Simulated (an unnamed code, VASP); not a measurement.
Rb2NaAsBr6: results and run times by method

The system is a crystal of composition Rb2NaAsBr6.

Cell: 10 atoms, space group Fm-3m, edges of 7.906 Å, angles of 60°, 34.94 Å³ per atom. Single points with forces, stress, Bader charges and fields on a grid, computed with the unnamed code. Settings: plane waves to 420 eV with PAW; a 4×4×4 k mesh; no spin polarisation. Each run used 2 threads of an Arm Neoverse V1.

Method  Gap (eV)  Pressure (GPa)  Largest force (eV/Å)  Wall time
LDA     2.37      −2.5            0.181                 32 s
PBE     2.47      0.0             0.006                 34 s

No ratio is drawn from the two times, since the runs differ in settings.

The cell is the same as above. Single point with forces and stress, computed with VASP 6.6.1. Settings: plane waves to 520 eV with PAW (As, Br, Na_pv, Rb_sv); a 3×3×3 k mesh; no spin polarisation. r²SCAN result: gap 2.95 eV, pressure −0.9 GPa, largest force 0.048 eV/Å.

Each step of the r²SCAN run was launched with:
    mpirun -np 1 vasp_std > vasp.out

Times are wall-clock times, each measured once on a host shared with other jobs, which makes it rough. The unnamed code was a development build of December 2026, and later builds may differ in speed. Gaps are read on the k mesh, which can miss the band edges. Results belong to these settings; their convergence is not shown here.
